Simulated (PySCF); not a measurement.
# Timings for C4H10NS: BP86 and ωB97X

C4H10NS (SMILES CC([S-])N(C)C) has 16 atoms, and is taken here with a charge of −1 and with spin multiplicity 1. A run at the ωB97X-D3(BJ)/ma-def2-TZVP level (276 basis functions) finished in 15 s in PySCF, on 1 thread of an Intel Xeon 6975P-C (Granite Rapids).

Neighbour distances: C–S 1.82 Å, C–N 1.44 to 1.48 Å, C–C 1.53 Å, C–H 1.10 to 1.12 Å. Single points, run with PySCF 2.14.0 (with in-house routines). Settings: ma-def2-TZVP (276 functions); density fitting. Each run used 1 thread of an Intel Xeon 6975P-C (Granite Rapids).

| Method | Energy (hartree) | HOMO–LUMO gap (eV) | Wall time |
| --- | --- | --- | --- |
| BP86 | −611.53699 | 1.87 | 27 s |
| ωB97X-D3(BJ) | −611.62050 | 6.31 | 15 s |

With matching settings and hardware, ωB97X-D3(BJ) took about 0.54 times as long as BP86. A ratio under one can come from fewer iterations or a quieter host. The highest filled level lies above zero in at least one run, where the extra charge is then held only by the finite basis.

Each time is the wall time of a single run on a shared host, where other jobs can slow it. The results hold for the settings shown, and need not be converged.
